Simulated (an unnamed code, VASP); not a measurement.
# Mg2CdTe3 at 3 levels of theory: results, times and hardware

The system is a crystal of composition Mg2CdTe3. A run at the HSE06 level (6 atoms, 6×6×2 k mesh) took 14 min in the unnamed code, on 4 threads of an Arm Neoverse V2.

Cell: 6 atoms, space group P3m1, edges of 4.633, 4.633 and 11.316 Å, angles of 90°, 90° and 120°, 35.06 Å³ per atom. Single points, computed with the unnamed code. Settings: no spin polarisation. Hardware for each run: 4 threads of an Arm Neoverse V2.

| Method | Basis | k mesh | Gap (eV) | Pressure (GPa) | Largest force (eV/Å) | Wall time | Notes |
| --- | --- | --- | --- | --- | --- | --- | --- |
| PBE | PAW, 420 eV | 6×6×2 | 1.46 | 0.0 | 0.003 | 2.9 s | also forces and stress |
| r²SCAN | PAW, 500 eV | 6×6×4 | 2.00 | – | – | 26 s | started from an earlier run; also analysis of states |
| HSE06 | PAW, 420 eV | 6×6×2 | 2.30 | −0.8 | 0.025 | 14 min | also forces, stress, bands on a path, DOS, populations and fields on a grid |

No ratio to PBE is drawn for r²SCAN or HSE06, since the runs differ in settings. From PBE to HSE06 the gap goes from 1.46 to 2.30 eV.

The cell is the same as above. Single points with forces and stress, run with VASP 6.6.1. Settings: plane waves to 520 eV with PAW (Cd, Mg, Te); no spin polarisation.

| Method | k mesh | Gap (eV) | Pressure (GPa) | Largest force (eV/Å) | Hardware | Notes |
| --- | --- | --- | --- | --- | --- | --- |
| PBE | 6×6×4 | 1.46 | 0.0 | 0.018 | 1 MPI rank, Intel Xeon 6975P-C (Granite Rapids) |  |
| r²SCAN | 6×6×4 | 1.99 | −0.9 | 0.007 | 1 MPI rank, Intel Xeon 6975P-C (Granite Rapids) |  |
| HSE06 | 6×6×2 | 2.21 | −0.9 | 0.011 | 4 MPI ranks, Intel Xeon Platinum 8259CL (Cascade Lake) | PRECFOCK = Fast |

From PBE to r²SCAN the gap goes from 1.46 to 1.99 eV.

The HSE06 (unnamed code) run was launched with `dft run input.yaml --threads 4 --pin off --max-ram 8192MiB --backend cpu --events-out ev --progress --plain --runs-dir out`.

Times are wall-clock times, each measured once on a shared host, where other jobs can slow it. The times of the unnamed code are those of a development build of December 2026. Gaps are read on the k mesh, which can miss the band edges. The results hold for the settings shown, and need not be converged.
